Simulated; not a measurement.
# Ge19PH28 at 3 levels of theory: results, times and hardware

Ge19PH28 has 48 atoms, and is taken here as neutral and with spin multiplicity 2. A run at the PBE0-D4/def2-TZVP level (1117 basis functions) took 39 s, on one NVIDIA H100 GPU and 11 threads of an AMD EPYC 7R13 (Zen 3). Every run below took under a minute.

Neighbour distances: Ge–Ge 2.45 to 2.46 Å, Ge–P 2.37 to 2.38 Å, Ge–H 1.55 to 1.56 Å, P–H 1.43 Å. Single points, computed with an electronic-structure code. Settings: def2-TZVP (1117 functions); unrestricted; no search from other starts; density fitting. Each one ran with one NVIDIA H100 GPU and 11 threads of an AMD EPYC 7R13 (Zen 3).
- PBE-D4 (started from an earlier run): 16 s; energy −39815.57405 hartree
- BHLYP-D4 (started from an earlier run): 41 s; energy −39821.36218 hartree
- PBE0-D4: 39 s; energy −39816.64953 hartree

No ratio to PBE-D4 is drawn for BHLYP-D4 or PBE0-D4, because of different settings or a start from an earlier run.

The PBE0-D4 run was launched with `dft run in.yaml --threads 11 --pin off --events-out ev --progress --plain --max-ram 174080MiB --backend cuda --devices 0, --max-vram 75GiB`.

Each time is the wall time of a single run on a host shared with other jobs, which makes it rough. The program was a development build of December 2026, and later builds may differ in speed. The results hold for the settings shown, and need not be converged.
